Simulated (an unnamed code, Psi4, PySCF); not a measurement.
# Timings for C3H8Si: PBE, CCSD(T) and more

C3H8Si (SMILES C=CC[SiH3]) has 12 atoms, and is taken here as neutral and with spin multiplicity 1. A run at the CCSD(T)/def2-TZVPP level (247 basis functions) needed 2.2 min in the unnamed code, on 4 threads of an Arm Neoverse N1.

Neighbour distances: Si–C 1.89 Å, C–C 1.33 to 1.49 Å, Si–H 1.49 Å, C–H 1.08 to 1.10 Å. Single points, computed with the unnamed code. Each one ran with 4 threads of an Arm Neoverse N1.

| Method | Basis | Energy (hartree) | Correlation energy (hartree) | HOMO–LUMO gap (eV) | Dipole (D) | Wall time | Notes |
| --- | --- | --- | --- | --- | --- | --- | --- |
| BLYP-D4 | def2-TZVPP (247 functions) | −408.59424 | – | 5.21 | – | 2.7 s |  |
| revPBE-D4 | def2-TZVPP (247 functions) | −408.57756 | – | 5.26 | – | 2.7 s |  |
| B97M-V | def2-TZVPP (247 functions) | −408.57904 | – | 5.71 | – | 13 s |  |
| r²SCAN-D4 | def2-TZVPP (247 functions) | −408.54595 | – | 5.67 | 0.59 | 7.0 s | also forces |
| BHLYP-D4 | def2-TZVPP (247 functions) | −408.58353 | – | 9.34 | – | 3.6 s |  |
| HSE06-D4 | def2-TZVPP (247 functions) | −408.36634 | – | 6.54 | – | 4.1 s |  |
| PBE0-D4 | def2-TZVPP (247 functions) | −408.38127 | – | 7.32 | – | 3.8 s |  |
| B2PLYP | def2-TZVPP (247 functions) | −408.41206 | – | – | – | 7.0 s | 8 frozen orbitals |
| MP2 | def2-QZVPP (481 functions) | −407.91211 | −0.67255 | – | – | 30 s | 8 frozen orbitals |
| RPA@PBE | def2-TZVPP (247 functions) | −408.29107 | −1.11102 | – | – | 6.5 s | 8 frozen orbitals |
| CCSD(T) | def2-TZVPP (247 functions) | −407.93658 | −0.71158 | – | – | 2.2 min | 8 frozen orbitals |

On like hardware and at like settings, B2PLYP/def2-TZVPP took about 2.6 times as long as BLYP-D4/def2-TZVPP, RPA@PBE/def2-TZVPP about 2.4 times and CCSD(T)/def2-TZVPP about 49 times. No ratio to BLYP-D4/def2-TZVPP is drawn for r²SCAN-D4/def2-TZVPP or MP2/def2-QZVPP, since the runs differ in settings.

Another geometry was used too. Neighbour distances: Si–C 1.88 Å, C–C 1.33 to 1.50 Å, Si–H 1.49 Å, C–H 1.08 to 1.10 Å. Single point, computed with PySCF 2.14.0. Settings: aug-pc-1 (168 functions), G₀W₀@BLYP on 1 thread of an Arm Neoverse V2. Result: HOMO–LUMO gap 10.12 eV.

The GW gap is that between quasiparticle levels.

Neighbour distances: Si–C 1.89 Å, C–C 1.33 to 1.49 Å, Si–H 1.49 Å, C–H 1.08 to 1.10 Å. Single points, run with Psi4 1.11. Settings: density fitting. Each one ran with 2 threads of an Intel Xeon Platinum 8259CL (Cascade Lake).

| Method | Basis | Energy (hartree) | Correlation energy (hartree) | HOMO–LUMO gap (eV) | Dipole (D) | Notes |
| --- | --- | --- | --- | --- | --- | --- |
| PBE-D4 | def2-TZVPP (247 functions) | −408.33138 | – | 5.23 | 0.59 |  |
| B3LYP-D4 | def2-TZVPP (247 functions) | −408.69564 | – | 6.88 | 0.57 |  |
| MP2 | def2-QZVPP (481 functions) | −407.91180 | −0.67231 | – | – | 8 frozen orbitals; density fitting for correlation |
| CCSD(T) | def2-TZVPP (247 functions) | −407.93699 | −0.71205 | – | – | 8 frozen orbitals; density fitting for correlation |

No ratio to PBE-D4/def2-TZVPP is drawn for B3LYP-D4/def2-TZVPP, MP2/def2-QZVPP or CCSD(T)/def2-TZVPP, since the runs differ in settings.

Neighbour distances at the start: Si–C 1.91 Å, C–C 1.32 to 1.49 Å, Si–H 1.46 Å, C–H 1.08 to 1.09 Å. Geometry optimisations, run with the unnamed code. Settings: def2-SVP (100 functions); no search from other starts.

| Method | Energy (hartree) | HOMO–LUMO gap (eV) | Dipole (D) | Wall time | Hardware |
| --- | --- | --- | --- | --- | --- |
| r²SCAN-D4 | −408.31111 | 5.69 | 0.52 | 25 s | 2 threads, Arm Neoverse V1 |
| PBE0-D4 | −408.15098 | 7.44 | 0.52 | 25 s | 4 threads, Intel Xeon at 2.5 GHz |

No cost ratio is given, since the runs differ in hardware.

The CCSD(T)/def2-TZVPP (unnamed code) run was launched with `dft run in.yaml --threads 4 --pin off --events-out ev --progress --plain --max-ram 10444MiB`.

Times are wall-clock times, each measured once on a host shared with other jobs, which makes it rough. The unnamed code was a development build of December 2026, and later builds may differ in speed. Unless noted, its times include a search for a lower state from other starts. The results hold for the settings shown, and need not be converged.
